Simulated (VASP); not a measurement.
# The cost of calculations on BaPb2C2O6F2

The system is a crystal of composition BaPb2C2O6F2. A run at the r²SCAN level (13 atoms, 5×5×5 k mesh) finished in 49 min in VASP, with 1 MPI rank on an AMD EPYC 7R13 (Zen 3).

Cell: 13 atoms, space group R-3m, edges of 8.571 Å, angles of 35.7°, 14.71 Å³ per atom. Single points with forces, stress and field gradients, run with VASP 6.6.1. Settings: a 5×5×5 k mesh.
- PBE+SOC (plane waves to 520 eV with PAW (Ba_sv, C, F, O, Pb_d); noncollinear spin; also populations): 16 min with 4 MPI ranks on an Intel Xeon Platinum 8559C (Emerald Rapids); pressure 0.0 GPa, largest force 0.101 eV/Å
- r²SCAN (plane waves to 580 eV with PAW (Ba_sv, C, F, O, Pb_d); no spin polarisation): 49 min with 1 MPI rank on an AMD EPYC 7R13 (Zen 3); gap 4.67 eV, pressure −3.5 GPa, largest force 0.369 eV/Å

No cost ratio is given, since the runs differ in hardware and settings. The time of r²SCAN includes a first step with PBE, which took 9.6 min.

Each step of the r²SCAN run was launched with `mpirun -np 1 vasp_std > vasp.out`.

Times are wall-clock times, each measured once on a host shared with other jobs, which makes it rough. Gaps are read on the k mesh, which can miss the band edges. Results belong to these settings; their convergence is not shown here.
